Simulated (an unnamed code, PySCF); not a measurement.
# Timings for C5H11N: CCSD(T) and more

C5H11N (SMILES C=CCC(C)N) has 17 atoms, and is taken here as neutral and with spin multiplicity 1. A run at the CCSD(T)/def2-SVP level (139 basis functions) needed 77 s in the unnamed code, on 2 threads of an Intel Xeon at 2.5 GHz (Skylake/Cascade Lake).

Neighbour distances: C–N 1.45 Å, C–C 1.32 to 1.55 Å, N–H 1.01 to 1.02 Å, C–H 1.08 to 1.10 Å. NMR calculations, computed with PySCF 2.14.0 (with in-house routines). Settings: density fitting. Hardware for each run: 1 thread of an Arm Neoverse N1.

| Method | Basis | Mean C shielding (ppm) | Mean H shielding (ppm) | HOMO–LUMO gap (eV) |
| --- | --- | --- | --- | --- |
| PBE | aug-pcSseg-1 (255 functions) | 100.6 | 28.91 | 4.56 |
| PBE0 | pcSseg-0 (76 functions) | 113.2 | 30.72 | 6.83 |

Another geometry was used too. Neighbour distances: C–N 1.47 Å, C–C 1.34 to 1.54 Å, N–H 1.02 Å, C–H 1.09 to 1.11 Å. Single points, run with the unnamed code. Each one ran with 2 threads of an Intel Xeon at 2.5 GHz (Skylake/Cascade Lake).

| Method | Basis | Energy (hartree) | Correlation energy (hartree) | Wall time | Notes |
| --- | --- | --- | --- | --- | --- |
| MP2 | def2-TZVPP (340 functions) | −251.33161 | −1.06900 | 41 s | 6 frozen orbitals |
| CCSD(T) | def2-SVP (139 functions) | −250.96200 | −0.97706 | 77 s | 6 frozen orbitals |

No cost ratio is given, since the runs differ in settings.

Another geometry was used too. Neighbour distances: C–N 1.46 Å, C–C 1.32 to 1.54 Å, N–H 1.01 Å, C–H 1.08 to 1.11 Å. Single point, computed with the unnamed code. Settings: def2-SVP (139 functions); no search from other starts. r²SCAN-D4 took 4.2 s on 2 threads of an Intel Xeon at 2.5 GHz (Skylake/Cascade Lake). Result: energy −251.53407 hartree, HOMO–LUMO gap 5.13 eV.

The CCSD(T)/def2-SVP run was launched with `dft run input.yaml --threads 2 --pin off --max-ram 5220MiB --events-out events.jsonl --progress --plain --runs-dir runs`.

Times are wall-clock times, each measured once on a shared host, where other jobs can slow it. The unnamed code was a development build of December 2026, and later builds may differ in speed. Unless noted, its times include a search for a lower state from other starts. Results belong to these settings; their convergence is not shown here.
